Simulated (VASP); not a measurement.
The cost of calculations on PdCd3

The system is a crystal of composition PdCd3. A relaxation of cell and atoms at the r²SCAN level (4 atoms, 8×8×8 k mesh) finished in 7.1 min in VASP, with 1 MPI rank on an AMD EPYC 9R45 (Zen 5). Every run below took under ten minutes.

Starting cell: 4 atoms, space group Pm-3m, edges of 4.208 Å, angles of 90°, 18.63 Å³ per atom. Relaxations of cell and atoms, computed with VASP 6.6.1. Settings: no spin polarisation.

Method  Basis                 k mesh  Relaxed volume (Å³/atom)  Gap (eV)  Wall time  Hardware
LDA     PAW (Cd, Pd), 500 eV  6×6×6   17.49                     none      59 s       1 MPI rank, Intel Xeon Platinum 8481C (Sapphire Rapids)
PBEsol  PAW (Cd, Pd), 500 eV  6×6×6   18.12                     none      59 s       1 MPI rank, Intel Xeon Platinum 8481C (Sapphire Rapids)
r²SCAN  PAW (Cd, Pd), 600 eV  8×8×8   18.64                     none      7.1 min    1 MPI rank, AMD EPYC 9R45 (Zen 5)

No ratio to LDA is drawn for r²SCAN, since the runs differ in hardware and settings. The time of r²SCAN includes a first step with PBE, which took 39 s.

Each step of the r²SCAN run was launched with:
    mpirun -np 1 vasp_std > vasp.out

Times are wall-clock times, each measured once on a shared host, where other jobs can slow it. The results hold for the settings shown, and need not be converged.
